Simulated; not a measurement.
# What PBE and PBE0 cost for C7H7Cl3Ti

C7H7Cl3Ti has 18 atoms, and is taken here with a charge of +1 and with spin multiplicity 2. A run at the PBE0-D4/def2-TZVP level (415 basis functions) finished in 69 s, on 4 threads of an Arm Neoverse V1. Every run below took under five minutes.

Neighbour distances: Ti–Cl 2.22 Å, Ti–C 2.36 to 2.37 Å, C–C 1.35 to 1.46 Å, C–H 1.10 Å. Single points, run with an electronic-structure code. Settings: def2-TZVP (415 functions); unrestricted; no search from other starts. Each one ran with 4 threads of an Arm Neoverse V1.

| Method | Energy (hartree) | Wall time | Notes |
| --- | --- | --- | --- |
| PBE-D4 | −2499.96817 | 29 s | started from an earlier run |
| HF | −2496.07140 | 69 s | started from an earlier run |
| PBE0-D4 | −2500.09472 | 69 s |  |

No ratio to PBE-D4 is drawn for PBE0-D4, since the runs differ in settings.

The PBE0-D4 run was launched with `dft run in.yaml --threads 4 --pin off --events-out ev --progress --plain --max-ram 6963MiB`.

Each time is the wall time of a single run on a host shared with other jobs, which makes it rough. The program was a development build of December 2026, and later builds may differ in speed. The results hold for the settings shown, and need not be converged.
